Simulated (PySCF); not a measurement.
What ωB97X-D and B3LYP cost for C5H14Si2

C5H14Si2 (SMILES C=C[SiH](C)[SiH](C)C) has 21 atoms, and is taken here as neutral and with spin multiplicity 1. A run at the B3LYP/def2-SVP level (176 basis functions) needed 23 s in PySCF, on 1 thread of an AMD EPYC.

Neighbour distances include: Si–Si 2.33 Å, Si–C 1.89 to 1.91 Å, C–C 1.32 Å, Si–H 1.48 Å. NMR calculation, computed with PySCF 2.14.0 (with in-house routines). Settings: 6-31G* (134 functions); density fitting. ωB97X-D took 43 s on 1 thread of an AMD EPYC. Result: mean C shielding 148.8 ppm, mean H shielding 30.45 ppm, HOMO–LUMO gap 10.77 eV.

The geometry is the same as above. Single point, computed with PySCF 2.14.0 (with in-house routines). Settings: def2-SVP (176 functions); density fitting. B3LYP took 23 s on 1 thread of an AMD EPYC. Result: energy −777.66431 hartree, HOMO–LUMO gap 6.73 eV, dipole 0.17 D.

Times are wall-clock times, each measured once on a shared host, where other jobs can slow it. The results hold for the settings shown, and need not be converged.
